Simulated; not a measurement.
# Timings for CrCl2: PBE and r²SCAN

The system is a crystal of composition CrCl2. A relaxation of cell and atoms at the r²SCAN level (6 atoms, 3×3×5 k mesh) needed 48 s, on 1 thread of an Intel Xeon 6975P-C (Granite Rapids).

Starting cell: 6 atoms, space group Pnnm, edges of 6.656, 5.988 and 3.498 Å, angles of 90°, 23.24 Å³ per atom. Relaxation of cell and atoms, computed with an electronic-structure code. Settings: plane waves to 500 eV with PAW; a 3×3×5 k mesh; no spin polarisation. r²SCAN took 48 s on 1 thread of an Intel Xeon 6975P-C (Granite Rapids). Result: relaxed volume 17.51 Å³/atom, no gap.

Starting cell: 6 atoms, space group Pnnm, edges of 5.974, 6.624 and 3.488 Å, angles of 90°, 23.00 Å³ per atom. Relaxation of cell and atoms, run with an electronic-structure code. Further output: populations. Settings: plane waves to 420 eV with PAW; a 6×4×8 k mesh; spin-polarised. PBE took 12 min on 1 thread of an Intel Xeon at 2.5 GHz (Skylake/Cascade Lake). Result: relaxed volume 25.63 Å³/atom, gap 0.96 eV, net moment 8.00 μB.

The r²SCAN run was launched with `dft run input.yaml --threads 1 --pin off --max-ram 2560MiB --backend cpu --events-out ev --progress --plain --runs-dir out`.

Each time is the wall time of a single run on a shared host, where other jobs can slow it. The times of the program are those of a development build of December 2026. With spin, its times can include a search for a lower state. Gaps are read on the k mesh, which can miss the band edges. The results hold for the settings shown, and need not be converged.
